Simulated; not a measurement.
How long does CCSD(T) take for C3H7ClGeSi?

C3H7ClGeSi (SMILES C#CC[SiH](Cl)[GeH3]) has 13 atoms, and is taken here as neutral and with spin multiplicity 1. A run at the CCSD(T)/def2-SVP level (145 basis functions) needed 26 s, on 4 threads of an Arm Neoverse V1. Every run below took under a minute.

Neighbour distances include: Ge–Si 2.39 Å, Si–Cl 2.10 Å, Si–C 1.91 Å, C–C 1.22 to 1.45 Å. Single points, run with an electronic-structure code. Each one ran with 4 threads of an Arm Neoverse V1.

Method   Basis                       Energy (hartree)  Correlation energy (hartree)  Wall time  Notes
MP2      def2-TZVPP (323 functions)  −2942.58324       −1.04649                      9.3 s      22 frozen orbitals
CCSD(T)  def2-SVP (145 functions)    −2941.82432       −0.94257                      26 s       22 frozen orbitals

No ratio is drawn from the two times, since the runs differ in settings.

Another geometry was used too. Neighbour distances include: Ge–Si 2.34 Å, Si–Cl 2.03 Å, Si–C 1.92 Å, C–C 1.20 to 1.44 Å. Single point, run with an electronic-structure code. Settings: def2-SVP (145 functions); no search from other starts. r²SCAN-D4 took 2.2 s on 4 threads of an Arm Neoverse V1. Result: energy −2944.48901 hartree.

The CCSD(T)/def2-SVP run was launched with:
    dft run input.yaml --threads 4 --pin off --max-ram 7830MiB --events-out events.jsonl --progress --plain --runs-dir runs

Each time is the wall time of a single run on a host shared with other jobs, which makes it rough. The program was a development build of December 2026, and later builds may differ in speed. Unless noted, its times include a search for a lower state from other starts. Results belong to these settings; their convergence is not shown here.
